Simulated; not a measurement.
# Al3P4 at 8 levels of theory: results, times and hardware

Al3P4 has 7 atoms, and is taken here with a charge of −1 and with spin multiplicity 1. A run at the CCSD(T)/def2-SVPD level (168 basis functions) finished in 8.5 s, on 4 threads of an AMD EPYC 9R45 (Zen 5), building on an earlier run. Every run below took under ten seconds.

Neighbour distances: P–P 2.22 Å, Al–P 2.21 to 2.44 Å, Al–Al 2.77 to 2.78 Å. Single points, run with an electronic-structure code. Settings: no search from other starts; started from an earlier run. Each one ran with 4 threads of an AMD EPYC 9R45 (Zen 5).

| Method | Basis | Energy (hartree) | Correlation energy (hartree) | HOMO–LUMO gap (eV) | Wall time | Notes |
| --- | --- | --- | --- | --- | --- | --- |
| PBE-D4 | def2-TZVPD (301 functions) | −2091.95434 | – | 1.16 | 2.5 s | also forces |
| r²SCAN-D4 | def2-TZVPD (301 functions) | −2092.77831 | – | 1.30 | 4.0 s |  |
| HF | def2-TZVPD (301 functions) | −2088.86744 | – | 5.92 | 3.6 s |  |
| BHLYP-D4 | def2-TZVPD (301 functions) | −2092.92836 | – | 3.54 | 4.5 s |  |
| PBE0-D4 | def2-TZVPD (301 functions) | −2092.11135 | – | 2.36 | 4.9 s |  |
| r²SCAN0-D4 | def2-TZVPD (301 functions) | −2092.73372 | – | 2.44 | 6.0 s |  |
| MP2 | def2-TZVPD (301 functions) | −2089.68468 | −0.81722 | – | 4.3 s | 35 frozen orbitals |
| CCSD(T) | def2-SVPD (168 functions) | −2088.94362 | −0.77908 | – | 8.5 s | 35 frozen orbitals |

No ratio to PBE-D4/def2-TZVPD is drawn for the higher levels, since the runs differ in settings.

The CCSD(T)/def2-SVPD run was launched with `dft run in.yaml --threads 4 --pin off --events-out ev --progress --plain --max-ram 4787MiB`.

Each time is the wall time of a single run on a shared host, where other jobs can slow it. The program was a development build of December 2026, and later builds may differ in speed. Results belong to these settings; their convergence is not shown here.
